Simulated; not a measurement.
# How long does r²SCAN take for CH4CaFN?

CH4CaFN has 8 atoms, and is taken here as neutral and with spin multiplicity 1. A run at the r²SCAN-D4/def2-SVP level (86 basis functions) took 2.3 s, on 2 threads of an Arm Neoverse V1. Every run below took under ten seconds.

Neighbour distances include: Ca–F 2.85 Å, Ca–C 2.39 Å, C–F 1.37 Å, Ca–H 1.82 Å. No bond of normal length joins CHCaF and NH3, which come within 2.64 Å. Single points, computed with an electronic-structure code. Each one ran with 2 threads of an Arm Neoverse V1.

| Method | Basis | Energy (hartree) | Wall time | Notes |
| --- | --- | --- | --- | --- |
| r²SCAN-D4 | def2-SVP (86 functions) | −872.10691 | 2.3 s | no search from other starts |
| HF | STO-3G (32 functions) | −861.18133 | 0.18 s |  |

No cost ratio is given, since the runs differ in settings.

The r²SCAN-D4/def2-SVP run was launched with `dft run input.yaml --threads 2 --pin off --max-ram 4350MiB --events-out events.jsonl --progress --plain --runs-dir runs`.

Each time is the wall time of a single run on a host shared with other jobs, which makes it rough. The program was a development build of December 2026, and later builds may differ in speed. Unless noted, its times include a search for a lower state from other starts. Results belong to these settings; their convergence is not shown here.
